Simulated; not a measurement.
TiSe2 at 6 levels of theory: results, times and hardware

The system is a crystal of composition TiSe2. A run at the HSE06 level (3 atoms, 6×6×6 k mesh) finished in 4.6 min, on 2 threads of an Arm Neoverse V1. Every run below took under five minutes.

Cell: 3 atoms, space group R3m, edges of 6.667 Å, angles of 30.3°, 22.30 Å³ per atom. Single points with forces and stress, computed with an electronic-structure code. Settings: no spin polarisation.

Method  Basis        k mesh  Gap (eV)  Pressure (GPa)  Largest force (eV/Å)  Wall time  Hardware                    Notes
PBE     PAW, 420 eV  6×6×6   none      1.7             0.160                 1.1 s      4 threads, Arm Neoverse V2
r²SCAN  PAW, 500 eV  8×8×8   none      1.0             0.037                 16 s       2 threads, Arm Neoverse V1  also bands on a path
HSE06   PAW, 420 eV  6×6×6   0.47      0.0             0.259                 4.6 min    2 threads, Arm Neoverse V1  also bands on a path
PBE0    PAW, 420 eV  6×6×6   1.12      −0.1            0.273                 4.5 min    2 threads, Arm Neoverse V1  also bands on a path

No ratio to PBE is drawn for r²SCAN, HSE06 or PBE0, since the runs differ in hardware and settings. HSE06 gives a gap of 0.47 eV where PBE gives none.

Starting cell: 3 atoms, space group R3m, edges of 6.396 Å, angles of 31.3°, 20.89 Å³ per atom. Relaxations of cell and atoms, computed with an electronic-structure code. Settings: an 8×8×8 k mesh; no spin polarisation. Each one ran with 2 threads of an Arm Neoverse V1.

Method        Basis        Relaxed volume (Å³/atom)  Gap (eV)  Wall time
PBE-D4        PAW, 420 eV  21.39                     none      30 s
r²SCAN+rVV10  PAW, 500 eV  22.30                     none      2.2 min

No cost ratio is given, since the runs differ in settings.

The HSE06 run was launched with:
    dft run input.yaml --threads 2 --pin off --max-ram 2211MiB --backend cpu --events-out ev --progress --plain --runs-dir out

Each time is the wall time of a single run on a shared host, where other jobs can slow it. The program was a development build of December 2026, and later builds may differ in speed. Gaps are read on the k mesh, which can miss the band edges. Results belong to these settings; their convergence is not shown here.
